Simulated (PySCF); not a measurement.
# How long does PBE0 take for C3H4ClFN2Si?

C3H4ClFN2Si (SMILES Fc1nccn1[SiH2]Cl) has 12 atoms, and is taken here as neutral and with spin multiplicity 1. An NMR calculation at the PBE0/6-31G level (88 basis functions) finished in 8.0 s in PySCF, on 1 thread of an Arm Neoverse V1.

Neighbour distances include: Si–Cl 2.00 Å, Si–N 1.76 Å, C–F 1.32 Å, C–N 1.29 to 1.38 Å. NMR calculations, run with PySCF 2.14.0 (with in-house routines). Settings: density fitting. Each one ran with 1 thread of an Arm Neoverse V1.

| Method | Basis | Mean C shielding (ppm) | Mean H shielding (ppm) | HOMO–LUMO gap (eV) | Wall time |
| --- | --- | --- | --- | --- | --- |
| PBE | 6-31++G** (176 functions) | 69.7 | 25.35 | 4.39 | 36 s |
| PBE0 | 6-31G (88 functions) | 73.7 | 26.66 | 6.53 | 8.0 s |

No ratio is drawn from the two times, since the runs differ in settings.

Each time is the wall time of a single run on a host shared with other jobs, which makes it rough. Results belong to these settings; their convergence is not shown here.
